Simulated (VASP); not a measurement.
# Timings for Sr4O: PBE and r²SCAN

The system is a crystal of composition Sr4O. A run at the r²SCAN level (5 atoms, 6×6×6 k mesh) took 11 min in VASP, with 1 MPI rank on an Intel Xeon.

Cell: 5 atoms, space group P-43m, edges of 6.114 Å, angles of 90°, 45.71 Å³ per atom. Single points with forces and stress, run with VASP 6.6.1. Settings: a 6×6×6 k mesh; no spin polarisation.
- PBE (plane waves to 910 eV with PAW (O_h, Sr_sv)): 5.9 min with 1 MPI rank on an Intel Xeon Platinum 8259CL (Cascade Lake); no gap, pressure 0.1 GPa, largest force 0.057 eV/Å
- r²SCAN (plane waves to 660 eV with PAW (O, Sr_sv)): 11 min with 1 MPI rank on an Intel Xeon; no gap, pressure 0.2 GPa, largest force 0.044 eV/Å

No cost ratio is given, since the runs differ in hardware and settings. The time of r²SCAN includes a first step with PBE, which took 3.0 min.

Each step of the r²SCAN run was launched with `mpirun -np 1 vasp_std > vasp.out`.

Times are wall-clock times, each measured once on a host shared with other jobs, which makes it rough. The results hold for the settings shown, and need not be converged.
